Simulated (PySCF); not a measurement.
C3H5F2NSi: results and run times by method

C3H5F2NSi (SMILES N#CC[SiH2]C(F)F) has 12 atoms, and is taken here as neutral and with spin multiplicity 1. A run at the PBE0/def2-SVP level (127 basis functions) finished in 9.2 s in PySCF, on 1 thread of an AMD EPYC. Every run below took under a minute.

Neighbour distances include: Si–C 1.90 to 1.92 Å, C–F 1.36 Å, C–N 1.16 Å, C–C 1.45 Å. NMR calculation, run with PySCF 2.14.0 (with in-house routines). Settings: pcSseg-1 (151 functions); density fitting. WP04 took 25 s on 1 thread of an AMD EPYC. Result: mean C shielding 92.0 ppm, mean H shielding 28.17 ppm, HOMO–LUMO gap 8.24 eV.

The geometry is the same as above. Single point, run with PySCF 2.14.0 (with in-house routines). Settings: def2-SVP (127 functions); density fitting. PBE0 took 9.2 s on 1 thread of an AMD EPYC. Result: energy −660.34223 hartree, HOMO–LUMO gap 8.98 eV, dipole 3.11 D.

Each time is the wall time of a single run on a host shared with other jobs, which makes it rough. The results hold for the settings shown, and need not be converged.
